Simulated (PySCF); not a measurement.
# What CAM-B3LYP and PBE0 cost for C4H10OSi

C4H10OSi (SMILES CC1CCO[SiH2]1) has 16 atoms, and is taken here as neutral and with spin multiplicity 1. An NMR calculation at the PBE0/pcSseg-1 level (159 basis functions) finished in 12 s in PySCF, on 1 thread of an Arm Neoverse V2. Every run below took under five minutes.

Neighbour distances include: Si–O 1.68 Å, Si–C 1.90 Å, C–O 1.42 Å, C–C 1.52 to 1.54 Å. NMR calculations, run with PySCF 2.14.0 (with in-house routines). Settings: density fitting. Each run used 1 thread of an Arm Neoverse V2.
- CAM-B3LYP (pcSseg-2, 363 functions): 70 s; mean C shielding 144.8 ppm, mean H shielding 28.77 ppm, HOMO–LUMO gap 10.28 eV
- PBE0 (pcSseg-1, 159 functions; continuum solvent, chloroform): 12 s; mean C shielding 148.4 ppm, mean H shielding 28.67 ppm, HOMO–LUMO gap 8.41 eV

No cost ratio is given, since the runs differ in settings.

Each time is the wall time of a single run on a host shared with other jobs, which makes it rough. The results hold for the settings shown, and need not be converged.
